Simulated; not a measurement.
How long does r²SCAN take for C2H10BNSi?

C2H10BNSi (SMILES BC[SiH2]CN) has 15 atoms, and is taken here as neutral and with spin multiplicity 1. A run at the r²SCAN-D4/def2-SVP level (124 basis functions) finished in 1.2 s, on 2 threads of an Intel Xeon 6975P-C (Granite Rapids). Every run below took under ten seconds.

Neighbour distances include: Si–C 1.91 to 1.92 Å, C–N 1.46 Å, B–C 1.54 Å, Si–H 1.47 Å. Single points, computed with an electronic-structure code. Hardware for each run: 2 threads of an Intel Xeon 6975P-C (Granite Rapids).

Method     Basis                     Energy (hartree)  HOMO–LUMO gap (eV)  Wall time  Notes
r²SCAN-D4  def2-SVP (124 functions)  −450.95575        3.58                1.2 s      no search from other starts
HF         STO-3G (39 functions)     −444.34939        –                   0.18 s

No ratio is drawn from the two times, since the runs differ in settings.

The r²SCAN-D4/def2-SVP run was launched with:
    dft run input.yaml --threads 2 --pin off --max-ram 5220MiB --events-out events.jsonl --progress --plain --runs-dir runs

Times are wall-clock times, each measured once on a host shared with other jobs, which makes it rough. The times of the program are those of a development build of December 2026. Unless noted, its times include a search for a lower state from other starts. The results hold for the settings shown, and need not be converged.
